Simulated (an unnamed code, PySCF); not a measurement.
# What PBE and CCSD(T) cost for C3H7NS

C3H7NS (SMILES CNC(C)=S) has 12 atoms, and is taken here as neutral and with spin multiplicity 1. A run at the CCSD(T)/def2-TZVPP level (264 basis functions) took 3.3 min in the unnamed code, on 4 threads of an Arm Neoverse V1.

Neighbour distances include: C–S 1.65 Å, C–N 1.34 to 1.44 Å, C–C 1.50 Å, N–H 1.01 Å. Single points, run with the unnamed code. Each run used 4 threads of an Arm Neoverse V1.

| Method | Basis | Energy (hartree) | Correlation energy (hartree) | HOMO–LUMO gap (eV) | Dipole (D) | Wall time | Notes |
| --- | --- | --- | --- | --- | --- | --- | --- |
| PBE-D4 | def2-TZVPP (264 functions) | −571.16782 | – | 3.13 | 4.86 | 2.6 s | also forces |
| r²SCAN-D4 | def2-TZVPP (264 functions) | −571.42814 | – | 3.50 | 5.03 | 6.0 s | also forces |
| B3LYP-D4 | def2-TZVPP (264 functions) | −571.59515 | – | 4.78 | 4.93 | 5.0 s | also forces |
| PBE0-D4 | def2-TZVPP (264 functions) | −571.21643 | – | 5.23 | – | 3.3 s |  |
| ωB97X-V | def2-TZVPP (264 functions) | −571.44198 | – | 9.74 | – | 8.5 s |  |
| B2PLYP | def2-TZVPP (264 functions) | −571.27362 | – | – | – | 6.5 s | 9 frozen orbitals |
| MP2 | def2-QZVPP (508 functions) | −570.70664 | −0.95321 | – | – | 35 s | 9 frozen orbitals |
| CCSD(T) | def2-TZVPP (264 functions) | −570.71198 | −0.97800 | – | – | 3.3 min | 9 frozen orbitals |

At the same numerical settings on the same kind of machine, r²SCAN-D4/def2-TZVPP took about 2.3 times as long as PBE-D4/def2-TZVPP, and B3LYP-D4/def2-TZVPP about 2.0 times. No ratio to PBE-D4/def2-TZVPP is drawn for the other higher levels, since the runs differ in settings.

Another geometry was used too. Neighbour distances include: C–S 1.64 Å, C–N 1.34 to 1.44 Å, C–C 1.50 Å, N–H 1.01 Å. NMR calculations, computed with PySCF 2.14.0 (with in-house routines). Settings: density fitting. Each run used 1 thread of an Arm Neoverse N1.

| Method | Basis | Mean C shielding (ppm) | Mean H shielding (ppm) | HOMO–LUMO gap (eV) | Notes |
| --- | --- | --- | --- | --- | --- |
| LDA | pcSseg-1 (127 functions) | 93.9 | 27.76 | 3.17 | also field gradients and a triplet excitation |
| LC-ωPBE | def2-TZVP (203 functions) | 97.8 | 28.53 | 10.15 |  |

The CCSD(T)/def2-TZVPP run was launched with `dft run in.yaml --threads 4 --pin off --events-out ev --progress --plain --max-ram 10444MiB`.

Times are wall-clock times, each measured once on a shared host, where other jobs can slow it. The times of the unnamed code are those of a development build of December 2026. Unless noted, its times include a search for a lower state from other starts. Results belong to these settings; their convergence is not shown here.
